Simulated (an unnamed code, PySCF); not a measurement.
C7H12 at 13 levels of theory: results, times and hardware

C7H12 (SMILES CCC1C=CCC1) has 19 atoms, and is taken here as neutral and with spin multiplicity 1. A run at the CCSD(T)/def2-TZVPP level (385 basis functions) needed 17 s in the unnamed code, on one NVIDIA H100 GPU and 2 threads of an AMD EPYC 7R13 (Zen 3).

Neighbour distances: C–C 1.33 to 1.54 Å, C–H 1.08 to 1.10 Å. Single points, run with the unnamed code. Each one ran with one NVIDIA H100 GPU and 2 threads of an AMD EPYC 7R13 (Zen 3).

Method     Basis                       Energy (hartree)  Correlation energy (hartree)  HOMO–LUMO gap (eV)  Dipole (D)  Wall time  Notes
BLYP-D4    def2-TZVPP (385 functions)  −273.92654        –                             5.28                –           6.5 s
revPBE-D4  def2-TZVPP (385 functions)  −274.01824        –                             5.32                –           8.0 s
B97M-V     def2-TZVPP (385 functions)  −274.06661        –                             5.79                –           5.5 s
r²SCAN-D4  def2-TZVPP (385 functions)  −273.88414        –                             5.70                0.23        6.5 s      also forces
BHLYP-D4   def2-TZVPP (385 functions)  −273.89407        –                             9.52                –           8.0 s
HSE06-D4   def2-TZVPP (385 functions)  −273.71073        –                             6.64                –           9.0 s
PBE0-D4    def2-TZVPP (385 functions)  −273.72897        –                             7.43                –           7.5 s
PBE-QIDH   def2-TZVPP (385 functions)  −273.67918        –                             –                   –           7.0 s      7 frozen orbitals
MP2        def2-QZVPP (759 functions)  −273.41445        −1.25588                      –                   –           16 s       7 frozen orbitals
RPA@PBE    def2-TZVPP (385 functions)  −274.04581        −1.96299                      –                   –           6.5 s      7 frozen orbitals
CCSD(T)    def2-TZVPP (385 functions)  −273.44518        −1.29889                      –                   –           17 s       7 frozen orbitals

No ratio to BLYP-D4/def2-TZVPP is drawn for the higher levels, because of different settings or a GPU on a shared host. A busy host probably lengthened several of these runs.

Another geometry was used too. Neighbour distances: C–C 1.32 to 1.54 Å, C–H 1.08 to 1.10 Å. NMR calculations, computed with PySCF 2.14.0 (with in-house routines). Settings: density fitting. Each run used 1 thread of an Arm Neoverse V1.

Method  Basis                     Mean C shielding (ppm)  Mean H shielding (ppm)  HOMO–LUMO gap (eV)  Notes
BLYP    3-21G (87 functions)      146.8                   30.68                   5.65                continuum solvent, dichloromethane
PBE0    pcSseg-1 (179 functions)  124.5                   29.32                   7.53                also field gradients and fields on a grid

The CCSD(T)/def2-TZVPP run was launched with:
    dft run in.yaml --threads 2 --pin off --events-out ev --progress --plain --max-ram 32768MiB --backend cuda --devices 0, --max-vram 18GiB

Times are wall-clock times, each measured once on a shared host, where other jobs can slow it. Other jobs may have used the GPU too. The unnamed code was a development build of December 2026, and later builds may differ in speed. Unless noted, its times include a search for a lower state from other starts. The results hold for the settings shown, and need not be converged.
